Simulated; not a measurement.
# The cost of calculations on SiBr3Cl

SiBr3Cl (SMILES Cl[Si](Br)(Br)Br) has 5 atoms, and is taken here as neutral and with spin multiplicity 3, which need not be its ground state. A run at the PBE0/def2-TZVPD level (260 basis functions) needed 4.3 min, on 2 threads of an Intel Xeon at 2.5 GHz (Skylake/Cascade Lake). Every run below took under five minutes.

Neighbour distances: Si–Br 2.20 Å, Si–Cl 2.04 Å. Single point, computed with an electronic-structure code. Settings: def2-TZVPD (260 functions); unrestricted. PBE0 took 4.3 min on 2 threads of an Intel Xeon at 2.5 GHz (Skylake/Cascade Lake). Result: energy −8471.02125 hartree.

Another geometry was used too. Neighbour distances: Si–Br 2.20 Å, Si–Cl 2.01 Å. Single point, run with an electronic-structure code. Settings: def2-SVP (132 functions); unrestricted; no search from other starts. r²SCAN-D4 took 11 s on 2 threads of an Intel Xeon at 2.5 GHz (Skylake/Cascade Lake). Result: energy −8470.90731 hartree.

The PBE0/def2-TZVPD run was launched with `dft run input.yaml --threads 2 --pin off --max-ram 4350MiB --events-out events.jsonl --progress --plain --runs-dir runs`.

Times are wall-clock times, each measured once on a host shared with other jobs, which makes it rough. The times of the program are those of a development build of December 2026. Unless noted, its times include a search for a lower state from other starts. The results hold for the settings shown, and need not be converged.
